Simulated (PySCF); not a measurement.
# YbI2: results and run times by method

YbI2 has 3 atoms, and is taken here with a charge of +1 and with spin multiplicity 1. A run at the TPSS level (85 basis functions) finished in 4.3 s in PySCF, on 2 threads of an Arm Neoverse V2, building on an earlier run.

Neighbour distances: Yb–I 2.69 Å. Single points with forces, run with PySCF 2.14.0. Settings: Yb lcecp-1-SVP with ECP59, I def2-SVP with ECP28 (85 functions); density fitting; 13 f electrons in the core, outside the multiplicity; started from an earlier run. Each one ran with 2 threads of an Arm Neoverse V2.

| Method | Energy (hartree) | HOMO–LUMO gap (eV) | Wall time |
| --- | --- | --- | --- |
| BP86 | −635.00095 | 2.57 | 3.8 s |
| TPSS | −634.45846 | 2.72 | 4.3 s |

No cost ratio is given, because of a start from an earlier run.

The TPSS run was launched with `OMP_NUM_THREADS=2 python run.py`.

Each time is the wall time of a single run on a host shared with other jobs, which makes it rough. The results hold for the settings shown, and need not be converged.
